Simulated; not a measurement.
# The cost of calculations on BHBrClF2

BHBrClF2 has 6 atoms, and is taken here as neutral and with spin multiplicity 1. A run at the CCSD(T)/def2-TZVPP level (197 basis functions) took 2.3 min, on 4 threads of an Intel Xeon at 2.5 GHz. Every run below took under five minutes.

Neighbour distances include: B–Br 2.20 Å, B–Cl 2.00 Å, B–F 1.32 Å, Br–H 1.70 Å. The geometry comes from a search for a transition state. Single points, computed with an electronic-structure code. Each one ran with 4 threads of an Intel Xeon at 2.5 GHz.

| Method | Basis | Energy (hartree) | Correlation energy (hartree) | HOMO–LUMO gap (eV) | Wall time | Notes |
| --- | --- | --- | --- | --- | --- | --- |
| BLYP-D4 | def2-TZVPP (197 functions) | −3259.74503 | – | – | 3.4 s |  |
| PBE-D4 | def2-TZVPP (197 functions) | −3258.94596 | – | – | 2.9 s |  |
| B97M-V | def2-TZVPP (197 functions) | −3259.09231 | – | – | 9.5 s |  |
| r²SCAN-D4 | def2-TZVPP (197 functions) | −3259.60210 | – | – | 6.0 s |  |
| HF | STO-3G (43 functions) | −3220.36766 | – | – | 0.56 s |  |
| B3LYP-D4 | def2-TZVPP (197 functions) | −3259.78948 | – | – | 5.5 s |  |
| PBE0-D4 | def2-TZVPP (197 functions) | −3259.06981 | – | 7.93 | 5.5 s |  |
| ωB97M-V | def2-TZVPP (197 functions) | −3259.51198 | – | – | 13 s |  |
| B2PLYP | def2-TZVPP (197 functions) | −3259.09330 | – | – | 11 s | 17 frozen orbitals |
| MP2 | def2-QZVPP (360 functions) | −3257.84157 | −1.49234 | – | 33 s | 17 frozen orbitals |
| RPA@PBE | def2-TZVPP (197 functions) | −3257.86927 | −1.65918 | – | 9.0 s | 17 frozen orbitals |
| CCSD(T) | def2-TZVPP (197 functions) | −3257.43262 | −1.15537 | – | 2.3 min | 17 frozen orbitals |

At the same numerical settings on the same kind of machine, B2PLYP/def2-TZVPP took about 3.8 times as long as PBE-D4/def2-TZVPP, RPA@PBE/def2-TZVPP about 3.1 times and CCSD(T)/def2-TZVPP about 47 times. No ratio to PBE-D4/def2-TZVPP is drawn for MP2/def2-QZVPP, since the runs differ in settings.

The CCSD(T)/def2-TZVPP run was launched with `dft run in.yaml --threads 4 --pin off --events-out ev --progress --plain --max-ram 9574MiB`.

Each time is the wall time of a single run on a host shared with other jobs, which makes it rough. The times of the program are those of a development build of December 2026. Unless noted, its times include a search for a lower state from other starts. The results hold for the settings shown, and need not be converged.
